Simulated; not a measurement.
# How long does r²SCAN take for SnGeSiH2O?

SnGeSiH2O has 6 atoms, and is taken here as neutral and with spin multiplicity 1. A run at the r²SCAN-D4/def2-SVP level (100 basis functions) took 6.3 s, on 1 thread of an Arm Neoverse N1. Every run below took under ten seconds.

Neighbour distances include: Sn–Ge 2.80 Å, Sn–Si 2.56 Å, Ge–Si 2.82 Å, Ge–O 1.92 Å. Single points, computed with an electronic-structure code. Each one ran with 1 thread of an Arm Neoverse N1.

| Method | Basis | Energy (hartree) | HOMO–LUMO gap (eV) | Wall time | Notes |
| --- | --- | --- | --- | --- | --- |
| r²SCAN-D4 | def2-SVP (100 functions) | −2656.82120 | 1.44 | 6.3 s | no search from other starts; core potential |
| HF | STO-3G (61 functions) | −8375.58469 | – | 3.9 s |  |

No cost ratio is given, since the runs differ in settings.

The r²SCAN-D4/def2-SVP run was launched with `dft run input.yaml --threads 1 --pin off --max-ram 2610MiB --events-out events.jsonl --progress --plain --runs-dir runs`.

Each time is the wall time of a single run on a shared host, where other jobs can slow it. The times of the program are those of a development build of December 2026. Unless noted, its times include a search for a lower state from other starts. The results hold for the settings shown, and need not be converged.
